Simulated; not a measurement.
LiMgN2H2Br at 2 levels of theory: results, times and hardware

LiMgN2H2Br has 7 atoms, and is taken here as neutral and with spin multiplicity 1. A run at the r²SCAN-D4/def2-SVP level (97 basis functions) took 5.7 s, on 1 thread of an Arm Neoverse V1. Every run below took under ten seconds.

Neighbour distances include: Mg–Br 2.76 Å, Li–Br 2.35 Å, Mg–N 2.10 Å, Li–Mg 3.33 Å. Single points, computed with an electronic-structure code. Hardware for each run: 1 thread of an Arm Neoverse V1.

Method     Basis                    Energy (hartree)  Wall time  Notes
r²SCAN-D4  def2-SVP (97 functions)  −2891.93978       5.7 s      no search from other starts
HF         STO-3G (44 functions)    −2857.79353       0.36 s

No ratio is drawn from the two times, since the runs differ in settings.

The r²SCAN-D4/def2-SVP run was launched with:
    dft run input.yaml --threads 1 --pin off --max-ram 2610MiB --events-out events.jsonl --progress --plain --runs-dir runs

Times are wall-clock times, each measured once on a shared host, where other jobs can slow it. The times of the program are those of a development build of December 2026. Unless noted, its times include a search for a lower state from other starts. Results belong to these settings; their convergence is not shown here.
